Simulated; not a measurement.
# Timings for BaGaH5: PBE and r²SCAN

The system is a crystal of composition BaGaH5. A run at the r²SCAN level (14 atoms, 6×4×6 k mesh) needed 91 s, on 1 thread of an Intel Xeon Platinum 8259CL (Cascade Lake). Every run below took under five minutes.

Cell: 14 atoms, space group Pmn2_1, edges of 5.011, 8.666 and 4.586 Å, angles of 90°, 14.22 Å³ per atom. Single points with forces and stress, computed with an electronic-structure code. Settings: no spin polarisation.

| Method | Basis | k mesh | Gap (eV) | Pressure (GPa) | Largest force (eV/Å) | Wall time | Hardware | Notes |
| --- | --- | --- | --- | --- | --- | --- | --- | --- |
| PBE | PAW, 420 eV | 4×2×4 | 3.24 | 0.6 | 0.228 | 12 s | 1 thread, Arm Neoverse V1 |  |
| r²SCAN | PAW, 500 eV | 6×4×6 | 3.60 | −0.3 | 0.021 | 91 s | 1 thread, Intel Xeon Platinum 8259CL (Cascade Lake) | also populations and field gradients |

No ratio is drawn from the two times, since the runs differ in hardware and settings.

The r²SCAN run was launched with `dft run input.yaml --threads 1 --pin off --max-ram 2560MiB --backend cpu --events-out ev --progress --plain --runs-dir out`.

Each time is the wall time of a single run on a host shared with other jobs, which makes it rough. The program was a development build of December 2026, and later builds may differ in speed. Gaps are read on the k mesh, which can miss the band edges. Results belong to these settings; their convergence is not shown here.
